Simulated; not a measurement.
# B2SiN2H8 at 11 levels of theory: results, times and hardware

B2SiN2H8 has 13 atoms, and is taken here as neutral and with spin multiplicity 1. A run at the CCSD(T)/def2-TZVPP level (278 basis functions) took 1.9 min, on 4 threads of an Intel Xeon Platinum 8259CL (Cascade Lake). Every run below took under five minutes.

Neighbour distances include: Si–N 1.70 to 1.92 Å, B–Si 2.00 to 2.21 Å, B–N 1.56 Å, B–B 1.62 Å. Single points, run with an electronic-structure code. Each run used 4 threads of an Intel Xeon Platinum 8259CL (Cascade Lake).

| Method | Basis | Energy (hartree) | Correlation energy (hartree) | HOMO–LUMO gap (eV) | Dipole (D) | Wall time | Notes |
| --- | --- | --- | --- | --- | --- | --- | --- |
| BLYP-D4 | def2-TZVPP (278 functions) | −453.54911 | – | 3.58 | – | 2.6 s |  |
| revPBE-D4 | def2-TZVPP (278 functions) | −453.53081 | – | 3.62 | – | 2.6 s |  |
| B97M-V | def2-TZVPP (278 functions) | −453.54682 | – | 4.05 | – | 8.5 s |  |
| r²SCAN-D4 | def2-TZVPP (278 functions) | −453.49159 | – | 4.03 | 4.95 | 5.5 s | also forces |
| HSE06-D4 | def2-TZVPP (278 functions) | −453.27972 | – | 4.72 | – | 4.0 s |  |
| PBE0-D4 | def2-TZVPP (278 functions) | −453.29694 | – | 5.49 | – | 3.5 s |  |
| ωB97X-V | def2-TZVPP (278 functions) | −453.51831 | – | 9.75 | – | 8.5 s |  |
| PBE-QIDH | def2-TZVPP (278 functions) | −453.17924 | – | – | – | 7.0 s | 9 frozen orbitals |
| MP2 | def2-QZVPP (538 functions) | −452.79542 | −0.83875 | – | – | 30 s | 9 frozen orbitals |
| RPA@PBE | def2-TZVPP (278 functions) | −453.21562 | −1.33068 | – | – | 6.0 s | 9 frozen orbitals |
| CCSD(T) | def2-TZVPP (278 functions) | −452.80703 | −0.86734 | – | – | 1.9 min | 9 frozen orbitals |

At the same numerical settings on the same kind of machine, PBE-QIDH/def2-TZVPP took about 2.7 times as long as BLYP-D4/def2-TZVPP, RPA@PBE/def2-TZVPP about 2.3 times and CCSD(T)/def2-TZVPP about 44 times. No ratio to BLYP-D4/def2-TZVPP is drawn for r²SCAN-D4/def2-TZVPP or MP2/def2-QZVPP, since the runs differ in settings.

The CCSD(T)/def2-TZVPP run was launched with `dft run in.yaml --threads 4 --pin off --events-out ev --progress --plain --max-ram 10444MiB`.

Each time is the wall time of a single run on a host shared with other jobs, which makes it rough. The program was a development build of December 2026, and later builds may differ in speed. Unless noted, its times include a search for a lower state from other starts. The results hold for the settings shown, and need not be converged.
